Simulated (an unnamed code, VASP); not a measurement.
# Timings for NiSe2: PBE, HSE06 and more

The system is a crystal of composition NiSe2. A run at the HSE06 level (6 atoms, 2×2×4 k mesh) finished in 88 s in the unnamed code, on 4 threads of an Arm Neoverse V2.

Cell: 6 atoms, space group P4_2/mnm, edges of 5.532, 5.532 and 3.670 Å, angles of 90°, 18.72 Å³ per atom. Single points with forces and stress, computed with the unnamed code. Settings: plane waves to 420 eV with PAW; no spin polarisation. Hardware for each run: 4 threads of an Arm Neoverse V2.
- PBE (4×4×6 mesh): 2.2 s; no gap, pressure 2.1 GPa, largest force 0.047 eV/Å
- HSE06 (2×2×4 mesh): 88 s; no gap, pressure −0.9 GPa, largest force 0.104 eV/Å

No cost ratio is given, since the runs differ in settings.

Starting cell: 6 atoms, space group P4_2/mnm, edges of 5.450, 5.450 and 3.663 Å, angles of 90°, 18.13 Å³ per atom. Relaxation of cell and atoms, computed with VASP 6.6.1. Settings: plane waves to 660 eV with PAW (Ni, Se); a 4×4×6 k mesh; no spin polarisation. r²SCAN+rVV10 result: relaxed volume 18.50 Å³/atom, no gap.

The HSE06 run was launched with `dft run input.yaml --threads 4 --pin off --max-ram 4608MiB --backend cpu --events-out ev --progress --plain --runs-dir out`.

Each time is the wall time of a single run on a shared host, where other jobs can slow it. The times of the unnamed code are those of a development build of December 2026. The 2×2×4 mesh is coarse, and a denser one would cost more. The results hold for the settings shown, and need not be converged.
